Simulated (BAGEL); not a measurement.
# C2H3OS2 at 3 levels of theory: results, times and hardware

C2H3OS2 (SMILES O=C([S-])CS) has 8 atoms, and is taken here with a charge of −1 and with spin multiplicity 1. A run at the B3LYP/def2-SVP level (93 basis functions) took 19 s in BAGEL, on 1 thread of an Intel Xeon Platinum 8259CL (Cascade Lake). Every run below took under a minute.

Neighbour distances include: C–S 1.69 to 1.80 Å, C–O 1.22 Å, C–C 1.55 Å, S–H 1.39 Å. Single points, computed with BAGEL 1.2.2. Settings: def2-SVP (93 functions); density fitting with qzvpp-jkfit. Each one ran with 1 thread of an Intel Xeon Platinum 8259CL (Cascade Lake).
- HF: 3.6 s; energy −947.05252 hartree, HOMO–LUMO gap 12.49 eV
- B3LYP: 19 s; energy −949.34147 hartree, HOMO–LUMO gap 5.48 eV
- PBE0: 17 s; energy −948.86749 hartree, HOMO–LUMO gap 5.97 eV

At the same numerical settings on the same kind of machine, PBE0 took about 4.6 times as long as HF.

The B3LYP run was launched with `BAGEL_NUM_THREADS=1 BAGEL job.json > job.out`.

Times are wall-clock times, each measured once on a shared host, where other jobs can slow it. Results belong to these settings; their convergence is not shown here.
